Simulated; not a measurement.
# CH3GaOS: results and run times by method

CH3GaOS (SMILES O=C[S][GaH2]) has 7 atoms, and is taken here as neutral and with spin multiplicity 1. A run at the CCSD(T)/def2-TZVPP level (194 basis functions) took 1.7 min, on 2 threads of an Arm Neoverse V1. Every run below took under five minutes.

Neighbour distances include: Ga–S 2.21 Å, C–S 1.79 Å, C–O 1.19 Å, Ga–H 1.55 to 1.56 Å. Single points, computed with an electronic-structure code. Each one ran with 2 threads of an Arm Neoverse V1.

| Method | Basis | Energy (hartree) | Correlation energy (hartree) | HOMO–LUMO gap (eV) | Dipole (D) | Wall time | Notes |
| --- | --- | --- | --- | --- | --- | --- | --- |
| BLYP-D4 | def2-TZVPP (194 functions) | −2438.31059 | – | 3.57 | – | 2.6 s |  |
| revPBE-D4 | def2-TZVPP (194 functions) | −2438.02657 | – | 3.66 | – | 2.6 s |  |
| B97M-V | def2-TZVPP (194 functions) | −2437.76322 | – | 4.13 | – | 13 s |  |
| r²SCAN-D4 | def2-TZVPP (194 functions) | −2438.15754 | – | 4.13 | 3.30 | 7.0 s | also forces |
| HSE06-D4 | def2-TZVPP (194 functions) | −2437.72240 | – | 5.09 | – | 4.5 s |  |
| LC-ωPBE | def2-TZVPP (194 functions) | −2437.80828 | – | 10.55 | – | 3.4 s |  |
| PBE0-D4 | def2-TZVPP (194 functions) | −2437.73596 | – | 5.86 | – | 4.2 s |  |
| B2PLYP | def2-TZVPP (194 functions) | −2437.67686 | – | – | – | 7.0 s | 16 frozen orbitals |
| MP2 | def2-QZVPP (363 functions) | −2436.46551 | −1.08167 | – | – | 23 s | 16 frozen orbitals |
| RPA@PBE | def2-TZVPP (194 functions) | −2436.51299 | −1.25975 | – | – | 6.5 s | 16 frozen orbitals |
| CCSD(T) | def2-TZVPP (194 functions) | −2436.17454 | −0.84769 | – | – | 1.7 min | 16 frozen orbitals |

At the same numerical settings on the same kind of machine, B2PLYP/def2-TZVPP took about 2.7 times as long as BLYP-D4/def2-TZVPP, RPA@PBE/def2-TZVPP about 2.5 times and CCSD(T)/def2-TZVPP about 40 times. No ratio to BLYP-D4/def2-TZVPP is drawn for r²SCAN-D4/def2-TZVPP or MP2/def2-QZVPP, since the runs differ in settings.

The CCSD(T)/def2-TZVPP run was launched with `dft run in.yaml --threads 2 --pin off --events-out ev --progress --plain --max-ram 4352MiB`.

Each time is the wall time of a single run on a shared host, where other jobs can slow it. The program was a development build of December 2026, and later builds may differ in speed. Unless noted, its times include a search for a lower state from other starts. The results hold for the settings shown, and need not be converged.
